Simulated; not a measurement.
# CH5SSe at 2 levels of theory: results, times and hardware

CH5SSe (SMILES S.[CH2+][SeH]) has 8 atoms, and is taken here with a charge of +1 and with spin multiplicity 1. A run at the r²SCAN-D4/def2-SVP level (89 basis functions) finished in 1.5 s, on 2 threads of an Arm Neoverse V1. Every run below took under ten seconds.

Neighbour distances: C–Se 1.74 Å, Se–H 1.46 Å, S–H 1.33 Å, C–H 1.08 Å. No bond of normal length joins CH3Se and H2S, which come within 2.93 Å. Single points, run with an electronic-structure code. Hardware for each run: 2 threads of an Arm Neoverse V1.
- r²SCAN-D4 (def2-SVP, 89 functions; no search from other starts): 1.5 s; energy −2840.02209 hartree
- HF (STO-3G, 37 functions): 0.16 s; energy −2806.73344 hartree

No cost ratio is given, since the runs differ in settings.

The r²SCAN-D4/def2-SVP run was launched with `dft run input.yaml --threads 2 --pin off --max-ram 4350MiB --events-out events.jsonl --progress --plain --runs-dir runs`.

Each time is the wall time of a single run on a host shared with other jobs, which makes it rough. The times of the program are those of a development build of December 2026. Unless noted, its times include a search for a lower state from other starts. Results belong to these settings; their convergence is not shown here.
